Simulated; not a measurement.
# How long does r²SCAN take for MgSiPH4F?

MgSiPH4F has 8 atoms, and is taken here as neutral and with spin multiplicity 1. A run at the r²SCAN-D4/def2-SVP level (88 basis functions) finished in 1.9 s, on 2 threads of an Arm Neoverse V1. Every run below took under ten seconds.

Neighbour distances include: Si–P 2.27 Å, Mg–P 2.86 Å, Mg–Si 2.47 Å, P–F 1.73 Å. No bond of normal length joins MgSiPH2F, H and H, which come within 0.84 Å. Single points, computed with an electronic-structure code. Hardware for each run: 2 threads of an Arm Neoverse V1.

| Method | Basis | Energy (hartree) | Wall time | Notes |
| --- | --- | --- | --- | --- |
| r²SCAN-D4 | def2-SVP (88 functions) | −932.61839 | 1.9 s | no search from other starts |
| HF | STO-3G (36 functions) | −919.81250 | 0.14 s |  |

No ratio is drawn from the two times, since the runs differ in settings.

The r²SCAN-D4/def2-SVP run was launched with `dft run input.yaml --threads 2 --pin off --max-ram 4350MiB --events-out events.jsonl --progress --plain --runs-dir runs`.

Times are wall-clock times, each measured once on a shared host, where other jobs can slow it. The program was a development build of December 2026, and later builds may differ in speed. Unless noted, its times include a search for a lower state from other starts. The results hold for the settings shown, and need not be converged.
